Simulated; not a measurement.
# GaN at 3 levels of theory: results, times and hardware

The system is a periodic cell of composition GaN. A run at the HSE06 level (192 atoms, 1×1×1 shifted k mesh) finished in 5.3 min, on one NVIDIA GB300 GPU and 8 threads of an Arm Neoverse V2. Every run below took under ten minutes.

Cell: 192 atoms, space group P6_3mc, edges of 12.731, 16.538 and 10.371 Å, angles of 90°, 11.37 Å³ per atom. Single points with forces, populations and analysis of states, run with an electronic-structure code. Settings: no spin polarisation. Each run used one NVIDIA GB300 GPU and 8 threads of an Arm Neoverse V2.

| Method | Basis | k mesh | Gap (eV) | Largest force (eV/Å) | Wall time | Notes |
| --- | --- | --- | --- | --- | --- | --- |
| PBEsol | PAW, 420 eV | 1×1×1 | 1.87 | 0.004 | 9.0 s | also stress |
| r²SCAN | PAW, 500 eV | 1×1×1 | 2.34 | 0.003 | 14 s |  |
| HSE06 | PAW, 420 eV | 1×1×1 shifted | 4.01 | 0.019 | 5.3 min | symmetry off |

No ratio to PBEsol is drawn for r²SCAN or HSE06, since the runs differ in settings.

Each time is the wall time of a single run on a shared host, where other jobs can slow it. Other jobs may have used the GPU too. The program was a development build of December 2026, and later builds may differ in speed. Gaps are read on the k mesh, which can miss the band edges. Results belong to these settings; their convergence is not shown here.
